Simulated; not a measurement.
# Cd4Te2Br4: results and run times by method

Cd4Te2Br4 has 10 atoms, and is taken here as neutral and with spin multiplicity 1. A run at the PBE0-D4/def2-TZVP level (452 basis functions) took 30 s, on 6 threads of an Intel Xeon at 2.7 GHz, building on an earlier run.

Neighbour distances: Cd–Te 2.66 to 2.96 Å, Cd–Br 2.42 to 2.45 Å. Single points, run with an electronic-structure code. Settings: no search from other starts. Each run used 6 threads of an Intel Xeon at 2.7 GHz.

| Method | Basis | Energy (hartree) | HOMO–LUMO gap (eV) | Dipole (D) | Wall time | Notes |
| --- | --- | --- | --- | --- | --- | --- |
| PBE-D4 | def2-TZVP (452 functions) | −11502.64173 | 2.73 | 1.84 | 10 s | core potential; started from an earlier run; also forces |
| r²SCAN-D4 | def2-TZVP (452 functions) | −11504.56201 | 3.16 | – | 17 s | core potential; started from an earlier run |
| HF | STO-3G (234 functions) | −44920.08819 | 11.82 | – | 13 s |  |
| PBE0-D4 | def2-TZVP (452 functions) | −11503.00221 | 4.47 | – | 30 s | core potential; started from an earlier run |

No ratio to PBE-D4/def2-TZVP is drawn for r²SCAN-D4/def2-TZVP or PBE0-D4/def2-TZVP, since the runs differ in settings.

The PBE0-D4/def2-TZVP run was launched with `dft run in.yaml --threads 6 --pin off --events-out ev --progress --plain --max-ram 7833MiB`.

Times are wall-clock times, each measured once on a shared host, where other jobs can slow it. The program was a development build of December 2026, and later builds may differ in speed. Results belong to these settings; their convergence is not shown here.
